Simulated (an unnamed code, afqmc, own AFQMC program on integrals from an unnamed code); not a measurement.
GeSi3NH9O: results and run times by method

GeSi3NH9O has 15 atoms, and is taken here as neutral and with spin multiplicity 1. A run at the CCSD(T)/def2-TZVPP level (362 basis functions) finished in 12 s in the unnamed code, on one NVIDIA H100 GPU and 1 thread of an AMD EPYC 7R13 (Zen 3).

Neighbour distances include: Ge–O 1.81 Å, Ge–N 1.85 Å, Si–O 1.66 Å, Si–N 1.76 to 1.77 Å. Single points, computed with the unnamed code. Hardware for each run: one NVIDIA H100 GPU and 1 thread of an AMD EPYC 7R13 (Zen 3).

Method   Basis                       Energy (hartree)  Correlation energy (hartree)  Wall time  Notes
PBE      def2-TZVP (275 functions)   −3080.13848       –                             3.3 s      unrestricted
r²SCAN   def2-TZVP (275 functions)   −3080.91181       –                             4.1 s      unrestricted
HF       def2-SVP (159 functions)    −3076.19814       –                             4.2 s      unrestricted
B3LYP    def2-TZVP (275 functions)   −3081.19076       –                             3.8 s      unrestricted
PBE0     def2-TZVP (275 functions)   −3080.28519       –                             4.9 s      unrestricted
ωB97M-V  def2-TZVP (275 functions)   −3080.83965       –                             9.0 s      unrestricted
B2PLYP   def2-TZVP (275 functions)   −3080.19912       –                             5.5 s      31 frozen orbitals; unrestricted
MP2      def2-QZVPP (683 functions)  −3078.00889       −0.99117                      9.5 s      31 frozen orbitals
CCSD(T)  def2-TZVPP (362 functions)  −3077.97138       −1.03009                      12 s       31 frozen orbitals

No ratio to PBE/def2-TZVP is drawn for the higher levels, because of different settings or searches for a lower state.

The geometry is the same as above. Single point, computed with afqmc (an in-house AFQMC program). Settings: def2-SVP (159 functions); 36 correlated electrons; integrals made beforehand. AFQMC/HF (phaseless, with the HF trial state; statistical error 1.79 millihartree) result: energy −3077.04282 hartree.

The CCSD(T)/def2-TZVPP run was launched with:
    dft run in.yaml --threads 1 --pin off --events-out ev --progress --plain --max-ram 16896MiB --backend cuda --devices 0, --max-vram 18GiB

Times are wall-clock times, each measured once on a shared host, where other jobs can slow it. Other jobs may have used the GPU too. The times of the unnamed code are those of a development build of December 2026. Unless noted, its times include a search for a lower state from other starts. Results belong to these settings; their convergence is not shown here.
